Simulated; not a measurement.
# The cost of calculations on CHGaSi2

CHGaSi2 has 5 atoms, and is taken here as neutral and with spin multiplicity 1. A run at the r²SCAN-D4/def2-SVP level (87 basis functions) finished in 0.86 s, on 2 threads of an Intel Xeon 6975P-C (Granite Rapids). Every run below took under ten seconds.

Neighbour distances: Ga–Si 2.69 Å, Si–C 1.74 to 1.75 Å. No bond of normal length joins CGaSi2 and H, which come within 2.05 Å. Single points, run with an electronic-structure code. Hardware for each run: 2 threads of an Intel Xeon 6975P-C (Granite Rapids).

| Method | Basis | Energy (hartree) | HOMO–LUMO gap (eV) | Wall time | Notes |
| --- | --- | --- | --- | --- | --- |
| r²SCAN-D4 | def2-SVP (87 functions) | −2541.83927 | 1.66 | 0.86 s | no search from other starts |
| HF | STO-3G (42 functions) | −2509.72285 | – | 0.76 s |  |

No ratio is drawn from the two times, since the runs differ in settings.

The r²SCAN-D4/def2-SVP run was launched with `dft run input.yaml --threads 2 --pin off --max-ram 4350MiB --events-out events.jsonl --progress --plain --runs-dir runs`.

Each time is the wall time of a single run on a host shared with other jobs, which makes it rough. The program was a development build of December 2026, and later builds may differ in speed. Unless noted, its times include a search for a lower state from other starts. Results belong to these settings; their convergence is not shown here.
